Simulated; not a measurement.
# What PBE and CCSD(T) cost for CH9BSiSn

CH9BSiSn (SMILES C[B]([SiH3])[SnH3]) has 13 atoms, and is taken here as neutral and with spin multiplicity 1. A run at the CCSD(T)/def2-TZVPP level (280 basis functions) finished in 5.5 min, on 4 threads of an Arm Neoverse V1. Every run below took under ten minutes.

Neighbour distances include: B–Sn 2.26 Å, B–Si 2.01 Å, B–C 1.55 Å, Sn–H 1.71 Å. Single points, run with an electronic-structure code. Settings: core potential. Hardware for each run: 4 threads of an Arm Neoverse V1.

| Method | Basis | Energy (hartree) | Correlation energy (hartree) | HOMO–LUMO gap (eV) | Dipole (D) | Wall time | Notes |
| --- | --- | --- | --- | --- | --- | --- | --- |
| PBE-D4 | def2-TZVPP (280 functions) | −571.87724 | – | 2.89 | 1.66 | 3.5 s | also forces |
| r²SCAN-D4 | def2-TZVPP (280 functions) | −572.14813 | – | 3.35 | 1.68 | 6.0 s | also forces |
| B3LYP-D4 | def2-TZVPP (280 functions) | −572.26710 | – | 4.54 | 1.67 | 7.0 s | also forces |
| PBE0-D4 | def2-TZVPP (280 functions) | −571.93855 | – | 4.86 | – | 4.2 s |  |
| ωB97X-V | def2-TZVPP (280 functions) | −572.06186 | – | 9.24 | – | 11 s |  |
| B2PLYP | def2-TZVPP (280 functions) | −571.73081 | – | – | – | 8.0 s | 11 frozen orbitals |
| MP2 | def2-QZVPP (536 functions) | −571.05478 | −0.98418 | – | – | 33 s | 11 frozen orbitals |
| CCSD(T) | def2-TZVPP (280 functions) | −570.88651 | −0.82957 | – | – | 5.5 min | 11 frozen orbitals |

On like hardware and at like settings, r²SCAN-D4/def2-TZVPP took about 1.7 times as long as PBE-D4/def2-TZVPP, and B3LYP-D4/def2-TZVPP about 2.0 times. No ratio to PBE-D4/def2-TZVPP is drawn for the other higher levels, since the runs differ in settings.

The CCSD(T)/def2-TZVPP run was launched with `dft run in.yaml --threads 4 --pin off --events-out ev --progress --plain --max-ram 10444MiB`.

Each time is the wall time of a single run on a host shared with other jobs, which makes it rough. The program was a development build of December 2026, and later builds may differ in speed. Unless noted, its times include a search for a lower state from other starts. Results belong to these settings; their convergence is not shown here.
